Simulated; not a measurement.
# Timings for WH6OCl2: CAM-B3LYP and B3LYP

WH6OCl2 has 10 atoms, and is taken here as neutral and with spin multiplicity 1. A geometry optimisation at the B3LYP/def2-SVP level (112 basis functions) needed 44 s, on 2 threads of an Arm Neoverse V2. Every run below took under a minute.

Neighbour distances at the start include: W–Cl 2.29 Å, W–O 1.86 Å, W–H 1.66 to 1.71 Å, Cl–H 1.33 Å. No bond of normal length joins WH5OCl and HCl, which come within 1.86 Å. Geometry optimisation, run with an electronic-structure code. Settings: def2-SVP (112 functions); core potential. CAM-B3LYP-D4 took 28 s on 4 threads of an Arm Neoverse V2. Result: energy −1065.93931 hartree, dipole 2.38 D.

Neighbour distances at the start include: W–Cl 2.31 Å, W–O 1.92 Å, W–H 1.67 to 1.69 Å, Cl–H 1.34 Å. No bond of normal length joins WH5OCl and HCl, which come within 2.21 Å. Geometry optimisation, computed with an electronic-structure code. Settings: def2-SVP (112 functions); core potential. B3LYP took 44 s on 2 threads of an Arm Neoverse V2. Result: energy −1066.04944 hartree, dipole 4.00 D.

The B3LYP run was launched with `dft run input.yaml --threads 2 --pin off --max-ram 3072MiB --backend cpu --events-out ev --progress --plain --runs-dir out`.

Times are wall-clock times, each measured once on a host shared with other jobs, which makes it rough. The times of the program are those of a development build of December 2026. Unless noted, its times include a search for a lower state from other starts. Results belong to these settings; their convergence is not shown here.
